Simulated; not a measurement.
What PBE and CCSDT(Q) cost for GeNHF

GeNHF has 4 atoms, and is taken here with a charge of +1 and with spin multiplicity 3, which need not be its ground state. A run at the CCSDT(Q)/cc-pVDZ level (60 basis functions) finished in 23 s, on one NVIDIA H100 GPU and 2 threads of an AMD EPYC 7R13 (Zen 3).

Neighbour distances: Ge–F 1.74 Å, Ge–N 1.95 Å, Ge–H 1.57 Å. Single points, run with an electronic-structure code. Settings: cc-pVDZ (60 functions); unrestricted.

Method    Energy (hartree)  Correlation energy (hartree)  Wall time  Hardware                                            Notes
BLYP      −2231.75013       –                             1.7 s      1 thread, AMD EPYC 7R13 (Zen 3)
PBE       −2231.23153       –                             1.9 s      1 thread, AMD EPYC 7R13 (Zen 3)
r²SCAN    −2231.62037       –                             4.1 s      1 thread, AMD EPYC 7R13 (Zen 3)
HF        −2229.41987       –                             2.5 s      1 thread, AMD EPYC 7R13 (Zen 3)
B3LYP     −2231.74077       –                             2.5 s      1 thread, AMD EPYC 7R13 (Zen 3)
PBE0      −2231.27603       –                             2.7 s      1 thread, AMD EPYC 7R13 (Zen 3)
ωB97M-V   −2231.53795       –                             9.5 s      1 thread, AMD EPYC 7R13 (Zen 3)
B2PLYP    −2231.15946       –                             4.5 s      1 thread, AMD EPYC 7R13 (Zen 3)                     16 frozen orbitals
RPA@PBE   −2229.97057       −0.63203                      2.9 s      1 thread, AMD EPYC 7R13 (Zen 3)                     16 frozen orbitals
CCSD(T)   −2229.80899       −0.38912                      23 s       1 thread, AMD EPYC 7R13 (Zen 3)                     16 frozen orbitals
CCSDT(Q)  −2229.81421       −0.39433                      23 s       1 × NVIDIA H100 + 2 threads, AMD EPYC 7R13 (Zen 3)  16 frozen orbitals

No ratio to PBE is drawn for the higher levels, because of different hardware or searches for a lower state. ⟨S²⟩ of the unrestricted determinant reaches 2.74, against 2.00 for a pure spin state. CCSDT(Q) lies 5.22 millihartree below CCSD(T). The T1 diagnostic reaches 0.081, so coupled cluster is less dependable here than usual.

The CCSDT(Q) run was launched with:
    dft run in.yaml --threads 2 --pin off --events-out ev --progress --plain --max-ram 24576MiB --backend cuda --devices 0, --max-vram 18GiB

Each time is the wall time of a single run on a shared host, where other jobs can slow it. Other jobs may have used the GPU too. The program was a development build of December 2026, and later builds may differ in speed. Unless noted, its times include a search for a lower state from other starts. Results belong to these settings; their convergence is not shown here.
